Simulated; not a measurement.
# LiSiH3SO at 6 levels of theory: results, times and hardware

LiSiH3SO has 7 atoms, and is taken here as neutral and with spin multiplicity 1. A run at the CCSD(T)/def2-TZVPP level (176 basis functions) needed 11 s, on 2 threads of an AMD EPYC 9R45 (Zen 5). Every run below took under a minute.

Neighbour distances include: Si–S 2.55 Å, Si–O 1.61 Å, Li–O 1.62 Å, S–H 1.34 to 1.35 Å. Single points, computed with an electronic-structure code. Settings: def2-TZVPP (176 functions). Hardware for each run: 2 threads of an AMD EPYC 9R45 (Zen 5).

| Method | Energy (hartree) | Correlation energy (hartree) | HOMO–LUMO gap (eV) | Wall time | Notes |
| --- | --- | --- | --- | --- | --- |
| PBE-D4 | −771.90379 | – | – | 0.70 s |  |
| r²SCAN-D4 | −772.22508 | – | – | 1.3 s |  |
| B3LYP-D4 | −772.38247 | – | – | 1.0 s |  |
| PBE0-D4 | −771.96115 | – | 3.02 | 0.90 s |  |
| ωB97M-V | −772.24655 | – | – | 3.1 s |  |
| CCSD(T) | −771.25493 | −0.65271 | – | 11 s | 11 frozen orbitals |

At the same numerical settings on the same kind of machine, ωB97M-V took about 2.4 times as long as r²SCAN-D4, and CCSD(T) about 8.1 times. No ratio to r²SCAN-D4 is drawn for PBE0-D4, because of a very short run.

The CCSD(T) run was launched with `dft run in.yaml --threads 2 --pin off --events-out ev --progress --plain --max-ram 4352MiB`.

Times are wall-clock times, each measured once on a shared host, where other jobs can slow it. The program was a development build of December 2026, and later builds may differ in speed. Unless noted, its times include a search for a lower state from other starts. Results belong to these settings; their convergence is not shown here.
